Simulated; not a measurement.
# Timings for Hf32HO63: PBE, HSE06 and more

The system is a supercell of composition Hf32HO63. A run at the HSE06 level (96 atoms, 1×1×1 k mesh) took 2.4 min, on one NVIDIA H100 GPU and 4 threads of an AMD EPYC 7R13 (Zen 3). Every run below took under five minutes.

Cell: 96 atoms, edges of 10.192, 10.353 and 10.541 Å, angles of 90°, 99.6° and 90°, 11.42 Å³ per atom. Single points with forces, populations and analysis of states, computed with an electronic-structure code. Settings: spin-polarised.

| Method | Basis | k mesh | Gap (eV) | Largest force (eV/Å) | Net moment (μB) | Wall time | Hardware | Notes |
| --- | --- | --- | --- | --- | --- | --- | --- | --- |
| PBE | PAW, 420 eV | 1×1×1 shifted | 0.33 | 0.225 | 1.00 | 13 s | 1 × NVIDIA H100 + 4 threads, AMD EPYC 7R13 (Zen 3) | symmetry off |
| r²SCAN | PAW, 500 eV | 1×1×1 shifted | 0.48 | 0.290 | 1.00 | 17 s | 1 × NVIDIA GB300 + 8 threads, Arm Neoverse V2 | symmetry off |
| HSE06 | PAW, 420 eV | 1×1×1 | 0.78 | 0.481 | 1.00 | 2.4 min | 1 × NVIDIA H100 + 4 threads, AMD EPYC 7R13 (Zen 3) |  |

No ratio to PBE is drawn for r²SCAN or HSE06, since the runs differ in hardware or settings.

The HSE06 run was launched with `dft run in.yaml --threads 4 --pin off --max-ram 61750MiB --runs-dir r --events-out ev --progress --plain --backend cuda --devices 0, --max-vram 37GiB`.

Each time is the wall time of a single run on a host shared with other jobs, which makes it rough. Other jobs may have used the GPU too. The times of the program are those of a development build of December 2026. With spin, its times can include a search for a lower state. Gaps lie between the cell's highest filled and lowest empty level on the k mesh. Results belong to these settings; their convergence is not shown here.
